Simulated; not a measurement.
What HF and r²SCAN cost for GeSiNH6F

GeSiNH6F has 10 atoms, and is taken here as neutral and with spin multiplicity 1. A run at the r²SCAN-D4/def2-SVP level (108 basis functions) finished in 2.4 s, on 2 threads of an Arm Neoverse V2. Every run below took under ten seconds.

Neighbour distances include: Si–F 1.60 Å, Si–N 1.74 Å, Ge–H 1.64 Å, Si–H 1.45 to 1.46 Å. No bond of normal length joins SiNH4F and GeH2, which come within 2.40 Å. Single points, computed with an electronic-structure code. Each one ran with 2 threads of an Arm Neoverse V2.

Method     Basis                     Energy (hartree)  HOMO–LUMO gap (eV)  Wall time  Notes
r²SCAN-D4  def2-SVP (108 functions)  −2524.15788       3.79                2.4 s      no search from other starts
HF         STO-3G (43 functions)     −2492.58401       –                   0.22 s

No cost ratio is given, since the runs differ in settings.

The r²SCAN-D4/def2-SVP run was launched with:
    dft run input.yaml --threads 2 --pin off --max-ram 4350MiB --events-out events.jsonl --progress --plain --runs-dir runs

Each time is the wall time of a single run on a host shared with other jobs, which makes it rough. The times of the program are those of a development build of December 2026. Unless noted, its times include a search for a lower state from other starts. The results hold for the settings shown, and need not be converged.
